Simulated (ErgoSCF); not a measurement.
# CHClF at 3 levels of theory: results, times and hardware

CHClF (SMILES F[CH]Cl) has 4 atoms, and is taken here as neutral and with spin multiplicity 2. A run at the PBE0/def2-SVP level (51 basis functions) took 14 s in ErgoSCF, on 1 thread of an Arm Neoverse V2.

Neighbour distances: C–Cl 1.69 Å, C–F 1.34 Å, C–H 1.08 Å. Single points, computed with ErgoSCF 3.8. Settings: unrestricted. Each run used 1 thread of an Arm Neoverse V2.
- HF (def2-SVP, 51 functions): 17 s; energy −597.06810 hartree, dipole 1.55 D
- B3LYP (6-31G*, 48 functions): 14 s; energy −598.66019 hartree, dipole 1.17 D
- PBE0 (def2-SVP, 51 functions): 14 s; energy −598.13165 hartree, dipole 1.20 D

No ratio to HF/def2-SVP is drawn for B3LYP/6-31G* or PBE0/def2-SVP, since the runs differ in settings.

The PBE0/def2-SVP run was launched with `ergo input.ego`.

Each time is the wall time of a single run on a host shared with other jobs, which makes it rough. Results belong to these settings; their convergence is not shown here.
